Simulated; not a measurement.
# How long does HSE06 take for In31GaO48?

The system is a supercell of composition In31GaO48. A run at the HSE06 level (80 atoms, 1×1×1 shifted k mesh) finished in 24 s, on one NVIDIA GB200 GPU and 8 threads of an Arm Neoverse V2. Every run below took under a minute.

Cell: 80 atoms, edges of 10.161 Å, angles of 90°, 13.12 Å³ per atom. Single points with forces, populations and analysis of states, computed with an electronic-structure code. Settings: a 1×1×1 shifted k mesh; no spin polarisation; symmetry off. Each one ran with one NVIDIA GB200 GPU and 8 threads of an Arm Neoverse V2.

| Method | Basis | Gap (eV) | Largest force (eV/Å) | Wall time |
| --- | --- | --- | --- | --- |
| r²SCAN | PAW, 500 eV | 2.64 | 0.035 | 4.0 s |
| HSE06 | PAW, 420 eV | 3.59 | 0.081 | 24 s |

No ratio is drawn from the two times, since the runs differ in settings.

The HSE06 run was launched with `dft run in.yaml --threads 8 --pin off --max-ram 118750MiB --runs-dir r --events-out ev --progress --plain --backend cuda --devices 0, --max-vram 170GiB`.

Each time is the wall time of a single run on a host shared with other jobs, which makes it rough. Other jobs may have used the GPU too. The program was a development build of December 2026, and later builds may differ in speed. Gaps lie between the cell's highest filled and lowest empty level on the k mesh. The results hold for the settings shown, and need not be converged.
